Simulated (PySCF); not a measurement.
# Timings for C10H10Se2: PBE0 and HSE06

C10H10Se2 (SMILES Cc1c[se]c(-c2cc(C)c[se]2)c1) has 22 atoms, and is taken here as neutral and with spin multiplicity 1. An NMR calculation at the HSE06/6-31G* level (224 basis functions) needed 2.3 min in PySCF, on 1 thread of an Arm Neoverse V2.

Neighbour distances: C–Se 1.86 to 1.89 Å, C–C 1.36 to 1.49 Å, C–H 1.08 to 1.09 Å. NMR calculations, run with PySCF 2.14.0 (with in-house routines). Settings: 6-31G* (224 functions); density fitting. Each run used 1 thread of an Arm Neoverse V2.

| Method | Mean C shielding (ppm) | Mean H shielding (ppm) | HOMO–LUMO gap (eV) | Wall time |
| --- | --- | --- | --- | --- |
| HSE06 | 86.6 | 28.36 | 3.61 | 2.3 min |
| PBE0 | 87.2 | 28.35 | 4.35 | 64 s |

Times are wall-clock times, each measured once on a shared host, where other jobs can slow it. Results belong to these settings; their convergence is not shown here.
